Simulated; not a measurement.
# Timings for C5H5BFP: r²SCAN, CCSD(T) and more

C5H5BFP (SMILES Bc1ccpcc1F) has 13 atoms, and is taken here as neutral and with spin multiplicity 1. A run at the CCSD(T)/def2-SVP level (141 basis functions) needed 40 s, on 2 threads of an Intel Xeon Platinum 8259CL (Cascade Lake). Every run below took under a minute.

Neighbour distances include: C–P 1.75 Å, C–F 1.34 Å, C–C 1.40 to 1.42 Å, B–C 1.55 Å. Single points, run with an electronic-structure code. Hardware for each run: 2 threads of an Intel Xeon Platinum 8259CL (Cascade Lake).

| Method | Basis | Energy (hartree) | Correlation energy (hartree) | Wall time | Notes |
| --- | --- | --- | --- | --- | --- |
| MP2 | def2-TZVPP (329 functions) | −658.47628 | −1.26953 | 22 s | 12 frozen orbitals |
| CCSD(T) | def2-SVP (141 functions) | −657.84298 | −1.11506 | 40 s | 12 frozen orbitals |

No cost ratio is given, since the runs differ in settings.

Another geometry was used too. Neighbour distances include: C–P 1.73 to 1.74 Å, C–F 1.35 Å, C–C 1.37 to 1.40 Å, B–C 1.55 Å. Single point, computed with an electronic-structure code. Settings: def2-SVP (141 functions); no search from other starts. r²SCAN-D4 took 3.3 s on 2 threads of an Intel Xeon Platinum 8259CL (Cascade Lake). Result: energy −659.01169 hartree, HOMO–LUMO gap 3.52 eV.

The CCSD(T)/def2-SVP run was launched with `dft run input.yaml --threads 2 --pin off --max-ram 5220MiB --events-out events.jsonl --progress --plain --runs-dir runs`.

Each time is the wall time of a single run on a host shared with other jobs, which makes it rough. The program was a development build of December 2026, and later builds may differ in speed. Unless noted, its times include a search for a lower state from other starts. The results hold for the settings shown, and need not be converged.
